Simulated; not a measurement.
# The cost of calculations on C3H10BFS

C3H10BFS (SMILES CC[S+](C)[BH2-]F) has 16 atoms, and is taken here as neutral and with spin multiplicity 1. A run at the CCSD(T)/def2-SVP level (138 basis functions) needed 23 s, on 4 threads of an Arm Neoverse V2. Every run below took under a minute.

Neighbour distances include: C–S 1.81 to 1.83 Å, B–S 2.05 Å, B–F 1.39 Å, C–C 1.52 Å. Single points, run with an electronic-structure code. Each one ran with 4 threads of an Arm Neoverse V2.
- MP2 (def2-TZVPP, 337 functions; 10 frozen orbitals): 8.4 s; energy −642.31734 hartree, correlation energy −1.09109 hartree
- CCSD(T) (def2-SVP, 138 functions; 10 frozen orbitals): 23 s; energy −641.76507 hartree, correlation energy −0.96203 hartree

No cost ratio is given, since the runs differ in settings.

Another geometry was used too. Neighbour distances include: C–S 1.82 to 1.83 Å, B–S 2.09 Å, B–F 1.36 Å, C–C 1.52 Å. Single point, computed with an electronic-structure code. Settings: def2-SVP (138 functions); no search from other starts. r²SCAN-D4 took 1.8 s on 4 threads of an Arm Neoverse V2. Result: energy −642.78953 hartree.

The CCSD(T)/def2-SVP run was launched with `dft run input.yaml --threads 4 --pin off --max-ram 7830MiB --events-out events.jsonl --progress --plain --runs-dir runs`.

Times are wall-clock times, each measured once on a shared host, where other jobs can slow it. The times of the program are those of a development build of December 2026. Unless noted, its times include a search for a lower state from other starts. The results hold for the settings shown, and need not be converged.
